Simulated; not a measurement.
# What HF and r²SCAN cost for Si3HF

Si3HF has 5 atoms, and is taken here as neutral and with spin multiplicity 1. A run at the r²SCAN-D4/def2-SVP level (73 basis functions) took 2.1 s, on 1 thread of an Arm Neoverse V1.

Neighbour distances: Si–Si 2.22 to 2.24 Å, Si–F 1.71 Å, Si–H 1.53 Å. Single points, computed with an electronic-structure code. Each run used 1 thread of an Arm Neoverse V1.

| Method | Basis | Energy (hartree) | Wall time | Notes |
| --- | --- | --- | --- | --- |
| r²SCAN-D4 | def2-SVP (73 functions) | −968.33418 | 2.1 s | no search from other starts |
| HF | STO-3G (33 functions) | −955.20685 | 0.26 s |  |

No cost ratio is given, since the runs differ in settings.

The r²SCAN-D4/def2-SVP run was launched with `dft run input.yaml --threads 1 --pin off --max-ram 2610MiB --events-out events.jsonl --progress --plain --runs-dir runs`.

Times are wall-clock times, each measured once on a shared host, where other jobs can slow it. The program was a development build of December 2026, and later builds may differ in speed. Unless noted, its times include a search for a lower state from other starts. Results belong to these settings; their convergence is not shown here.
